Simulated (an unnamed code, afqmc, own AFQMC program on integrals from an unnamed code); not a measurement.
# C2H6OSW at 9 levels of theory: results, times and hardware

C2H6OSW has 11 atoms, and is taken here as neutral and with spin multiplicity 3, which need not be its ground state. A run at the CCSD(T)/def2-TZVPP level (275 basis functions) finished in 26 s in the unnamed code, on one NVIDIA H100 GPU and 1 thread of an AMD EPYC 7R13 (Zen 3).

Neighbour distances include: W–S 2.14 Å, W–O 1.88 Å, W–C 2.12 Å, C–O 1.40 Å. Single points, computed with the unnamed code. Settings: unrestricted; core potential. Each one ran with one NVIDIA H100 GPU and 1 thread of an AMD EPYC 7R13 (Zen 3).

| Method | Basis | Energy (hartree) | Correlation energy (hartree) | Wall time | Notes |
| --- | --- | --- | --- | --- | --- |
| PBE | def2-TZVP (206 functions) | −620.13183 | – | 7.5 s |  |
| r²SCAN | def2-TZVP (206 functions) | −620.37819 | – | 8.5 s |  |
| B3LYP | def2-TZVP (206 functions) | −620.49494 | – | 8.0 s |  |
| PBE0 | def2-TZVP (206 functions) | −620.11840 | – | 10 s |  |
| ωB97M-V | def2-TZVP (206 functions) | −620.25299 | – | 7.5 s |  |
| B2PLYP | def2-TZVP (206 functions) | −619.99219 | – | 7.0 s | 12 frozen orbitals |
| MP2 | def2-QZVPP (502 functions) | −619.18310 | −1.01403 | 9.0 s | 12 frozen orbitals |
| CCSD(T) | def2-TZVPP (275 functions) | −619.18130 | −1.03224 | 26 s | 12 frozen orbitals |

No ratio to PBE/def2-TZVP is drawn for the higher levels, because of different settings or searches for a lower state. ⟨S²⟩ of the unrestricted determinant reaches 2.17, against 2.00 for a pure spin state.

The geometry is the same as above. Single point, run with afqmc (an in-house AFQMC program). Settings: def2-SVP (122 functions); unrestricted; 32 correlated electrons; integrals made beforehand. AFQMC/CISD (phaseless, with the CISD trial state; statistical error 0.60 millihartree), on one NVIDIA H100 GPU and 2 threads of an AMD EPYC 7R13 (Zen 3). Result: energy −618.64147 hartree.

The CCSD(T)/def2-TZVPP run was launched with `dft run in.yaml --threads 1 --pin off --events-out ev --progress --plain --max-ram 24576MiB --backend cuda --devices 0, --max-vram 18GiB`.

Each time is the wall time of a single run on a host shared with other jobs, which makes it rough. Other jobs may have used the GPU too. The times of the unnamed code are those of a development build of December 2026. Unless noted, its times include a search for a lower state from other starts. The results hold for the settings shown, and need not be converged.
